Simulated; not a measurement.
CH5AlBNS: results and run times by method

CH5AlBNS (SMILES SC[B]1[NH][AlH]1) has 10 atoms, and is taken here as neutral and with spin multiplicity 1. A run at the CCSD(T)/def2-TZVPP level (247 basis functions) needed 88 s, on 4 threads of an Arm Neoverse V2. Every run below took under five minutes.

Neighbour distances include: C–S 1.81 Å, Al–N 1.81 Å, Al–B 2.00 Å, B–N 1.40 Å. Single points, run with an electronic-structure code. Each one ran with 4 threads of an Arm Neoverse V2.

Method     Basis                       Energy (hartree)  Correlation energy (hartree)  HOMO–LUMO gap (eV)  Dipole (D)  Wall time  Notes
PBE-D4     def2-TZVPP (247 functions)  −760.94745        –                             3.38                2.36        2.3 s      also forces
r²SCAN-D4  def2-TZVPP (247 functions)  −761.28444        –                             3.80                2.42        4.5 s      also forces
PBE0-D4    def2-TZVPP (247 functions)  −761.01465        –                             5.16                –           2.6 s
ωB97M-V    def2-TZVPP (247 functions)  −761.31838        –                             8.85                2.21        11 s       also forces
ωB97X-V    def2-TZVPP (247 functions)  −761.27288        –                             9.28                –           7.0 s
B2PLYP     def2-TZVPP (247 functions)  −761.05880        –                             –                   –           4.8 s      13 frozen orbitals
MP2        def2-QZVPP (461 functions)  −760.22955        −0.77807                      –                   –           19 s       13 frozen orbitals
CCSD(T)    def2-TZVPP (247 functions)  −760.23508        −0.80749                      –                   –           88 s       13 frozen orbitals

With matching settings and hardware, r²SCAN-D4/def2-TZVPP took about 2.0 times as long as PBE-D4/def2-TZVPP, and ωB97M-V/def2-TZVPP about 4.6 times. No ratio to PBE-D4/def2-TZVPP is drawn for the other higher levels, since the runs differ in settings.

The CCSD(T)/def2-TZVPP run was launched with:
    dft run in.yaml --threads 4 --pin off --events-out ev --progress --plain --max-ram 10444MiB

Times are wall-clock times, each measured once on a shared host, where other jobs can slow it. The times of the program are those of a development build of December 2026. Unless noted, its times include a search for a lower state from other starts. Results belong to these settings; their convergence is not shown here.
